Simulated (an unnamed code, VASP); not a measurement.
# The cost of calculations on TiCu2N2

The system is a crystal of composition TiCu2N2. A relaxation of cell and atoms at the r²SCAN+rVV10 level (10 atoms, 12×12×2 k mesh) finished in 4.7 h in VASP, with 1 MPI rank on an AMD EPYC (Zen 5).

Starting cell: 10 atoms, space group P6_3/mmc, edges of 3.009, 3.009 and 13.643 Å, angles of 90°, 90° and 120°, 10.70 Å³ per atom. Relaxation of cell and atoms, computed with VASP 6.6.1. Settings: plane waves to 660 eV with PAW (Cu, N, Ti_sv); a 12×12×2 k mesh; no spin polarisation. r²SCAN+rVV10 took 4.7 h with 1 MPI rank on an AMD EPYC (Zen 5). Result: relaxed volume 10.84 Å³/atom, no gap.

The time of r²SCAN+rVV10 includes a first relaxation with PBE, which took 44 min.

Starting cell: 10 atoms, space group P6_3/mmc, edges of 3.545, 3.545 and 15.138 Å, angles of 90°, 90° and 120°, 16.48 Å³ per atom. Relaxation of cell and atoms, run with the unnamed code. Settings: plane waves to 420 eV with PAW; a 9×9×2 k mesh; no spin polarisation; PBEsol. Result: relaxed volume 10.70 Å³/atom, no gap.

Each step of the r²SCAN+rVV10 run was launched with `mpirun -np 1 vasp_std > vasp.out`.

Each time is the wall time of a single run on a host shared with other jobs, which makes it rough. The unnamed code was a development build of December 2026. Results belong to these settings; their convergence is not shown here.
